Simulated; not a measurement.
# Si22NO48 at 2 levels of theory: results, times and hardware

The system is a supercell of composition Si22NO48 with a charge of −3 per cell. A run at the r²SCAN level (71 atoms, 1×1×1 k mesh) needed 14 s, on 8 threads of an Intel Xeon 6975P-C (Granite Rapids). Every run below took under a minute.

Cell: 71 atoms, edges of 10.042, 10.042 and 11.019 Å, angles of 90°, 90° and 120°, 13.55 Å³ per atom. Single points with forces, run with an electronic-structure code. Settings: a 1×1×1 k mesh; spin-polarised; total moment held. Each run used 8 threads of an Intel Xeon 6975P-C (Granite Rapids).
- PBE (plane waves to 420 eV with PAW (an earlier set); started from an earlier run): 3.0 s; gap 0.24 eV, largest force 0.009 eV/Å, net moment 2.00 μB
- r²SCAN (plane waves to 500 eV with PAW (an earlier set)): 14 s; gap 0.32 eV, largest force 1.150 eV/Å, net moment 2.00 μB

No ratio is drawn from the two times, since the runs differ in settings.

The r²SCAN run was launched with `dft run input.yaml --threads 8 --pin off --max-ram 19783MiB --backend cpu --events-out ev --progress --plain --runs-dir out`.

Each time is the wall time of a single run on a shared host, where other jobs can slow it. The times of the program are those of a development build of December 2026. With spin, its times can include a search for a lower state. Gaps lie between the cell's highest filled and lowest empty level on the k mesh. The 1×1×1 mesh is coarse, and a denser one would cost more. The results hold for the settings shown, and need not be converged.
